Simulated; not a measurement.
# Timings for ZrCl4: PBE, CCSD(T) and more

ZrCl4 has 5 atoms, and is taken here with a charge of +1 and with spin multiplicity 2. A run at the CCSD(T)/def2-SVP level (103 basis functions) finished in 53 s, on 1 thread of an AMD EPYC 9R45 (Zen 5). Every run below took under five minutes.

Neighbour distances: Zr–Cl 2.35 Å. Single points, run with an electronic-structure code. Settings: def2-SVP (103 functions); unrestricted; core potential. Each one ran with 1 thread of an AMD EPYC 9R45 (Zen 5).

| Method | Energy (hartree) | Correlation energy (hartree) | Wall time | Notes |
| --- | --- | --- | --- | --- |
| PBE | −1886.46360 | – | 17 s |  |
| SVWN5 | −1881.16736 | – | 7.5 s |  |
| r²SCAN | −1887.10755 | – | 57 s |  |
| HF | −1883.85995 | – | 15 s |  |
| B3LYP | −1887.25565 | – | 24 s |  |
| PBE0-D4 | −1886.56687 | – | 21 s |  |
| ωB97M-V | −1886.99653 | – | 2.5 min |  |
| B2PLYP | −1886.47395 | – | 70 s | 20 frozen orbitals |
| MP2 | −1884.60991 | −0.74996 | 22 s | 20 frozen orbitals |
| RPA@PBE | −1885.03633 | −1.27275 | 22 s | 20 frozen orbitals |
| CCSD(T) | −1884.68835 | −0.82840 | 53 s | 20 frozen orbitals |

No ratio to PBE is drawn for the higher levels, because of different settings or searches for a lower state. MP2 gives 91 % of the correlation energy of CCSD(T). The T1 diagnostic reaches 0.054, so coupled cluster is less dependable here than usual.

The CCSD(T) run was launched with `dft run in.yaml --threads 1 --pin off --max-ram 3480MiB --events-out events.jsonl --progress --plain --runs-dir runs`.

Times are wall-clock times, each measured once on a shared host, where other jobs can slow it. The program was a development build of December 2026, and later builds may differ in speed. Unless noted, its times include a search for a lower state from other starts. The results hold for the settings shown, and need not be converged.
